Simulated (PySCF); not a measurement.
# Timings for C2H10FNSi: PBE, CCSD(T) and more

C2H10FNSi has 15 atoms, and is taken here as neutral and with spin multiplicity 1. A run at the CCSD(T)/def2-SVP level (124 basis functions) took 2.8 min in PySCF, on 2 threads of an Arm Neoverse V2. Every run below took under five minutes.

Neighbour distances include: Si–N 1.75 Å, C–N 1.46 Å, Si–H 1.48 to 1.49 Å, F–H 0.96 Å. No bond of normal length joins C2H9NSi and HF, which come within 1.64 Å. Single points, computed with PySCF 2.14.0. Settings: density fitting. Each run used 2 threads of an Arm Neoverse V2.

| Method | Basis | Energy (hartree) | Correlation energy (hartree) | HOMO–LUMO gap (eV) | Dipole (D) | Wall time | Notes |
| --- | --- | --- | --- | --- | --- | --- | --- |
| PBE-D4 | def2-TZVPP (306 functions) | −526.01282 | – | 5.46 | 3.57 | 41 s |  |
| SVWN5 | def2-TZVPP (306 functions) | −523.40963 | – | 5.28 | 3.67 | 35 s |  |
| r²SCAN-D4 | def2-TZVPP (306 functions) | −526.28908 | – | 6.13 | 3.64 | 1.8 min |  |
| B3LYP-D4 | def2-TZVPP (306 functions) | −526.49201 | – | 7.23 | 3.67 | 41 s |  |
| PBE0-D4 | def2-TZVPP (306 functions) | −526.06306 | – | 7.66 | 3.67 | 40 s |  |
| ωB97M-V | def2-TZVPP (306 functions) | −526.30866 | – | 11.59 | 3.65 | 2.8 min |  |
| B2PLYP | def2-TZVPP (306 functions) | −526.14131 | – | – | – | 44 s | 9 frozen orbitals |
| MP2 | def2-TZVPP (306 functions) | −525.47566 | −0.97901 | – | – | 8.7 s | 9 frozen orbitals |
| CCSD(T) | def2-SVP (124 functions) | −524.96898 | −0.85676 | – | – | 2.8 min | 9 frozen orbitals |

With matching settings and hardware, ωB97M-V/def2-TZVPP took about 4.1 times as long as PBE-D4/def2-TZVPP, B2PLYP/def2-TZVPP about 1.1 times and MP2/def2-TZVPP about 0.21 times. A ratio under one can come from fewer iterations or a quieter host. No ratio to PBE-D4/def2-TZVPP is drawn for CCSD(T)/def2-SVP, since the runs differ in settings.

The CCSD(T)/def2-SVP run was launched with `python input.py`.

Times are wall-clock times, each measured once on a shared host, where other jobs can slow it. The results hold for the settings shown, and need not be converged.
